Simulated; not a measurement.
# What LDA and r²SCAN cost for BaFe2S3

The system is a crystal of composition BaFe2S3. A run at the r²SCAN level (12 atoms, 5×5×6 k mesh) needed 1.9 min, on 4 threads of an Intel Xeon Platinum 8488C (Sapphire Rapids). Every run below took under five minutes.

Cell: 12 atoms, space group C2/c, edges of 7.124, 7.124 and 5.286 Å, angles of 90°, 90° and 103.9°, 21.70 Å³ per atom. Single points with forces, stress and field gradients, computed with an electronic-structure code. Settings: a 5×5×6 k mesh; spin-polarised. Each run used 4 threads of an Intel Xeon Platinum 8488C (Sapphire Rapids).

| Method | Basis | Gap (eV) | Pressure (GPa) | Largest force (eV/Å) | Net moment (μB) | Wall time | Notes |
| --- | --- | --- | --- | --- | --- | --- | --- |
| LDA+U | PAW, 420 eV | 0.11 | −0.7 | 0.290 | 15.99 | 3.2 min | U = 4 eV on Fe; also populations and fields on a grid |
| PBEsol | PAW with unfrozen cores, 300 eV | none | −5.3 | 1.002 | 13.13 | 2.7 min |  |
| r²SCAN | PAW, 500 eV | none | 1.5 | – | 15.98 | 1.9 min | also populations |

No ratio to LDA+U is drawn for r²SCAN, since the runs differ in settings.

The r²SCAN run was launched with `dft run input.yaml --threads 4 --pin off --max-ram 10240MiB --backend cpu --events-out ev --progress --plain --runs-dir out`.

Times are wall-clock times, each measured once on a shared host, where other jobs can slow it. The times of the program are those of a development build of December 2026. With spin, its times can include a search for a lower state. Gaps are read on the k mesh, which can miss the band edges. Some runs may not have reached the lowest state. Results belong to these settings; their convergence is not shown here.
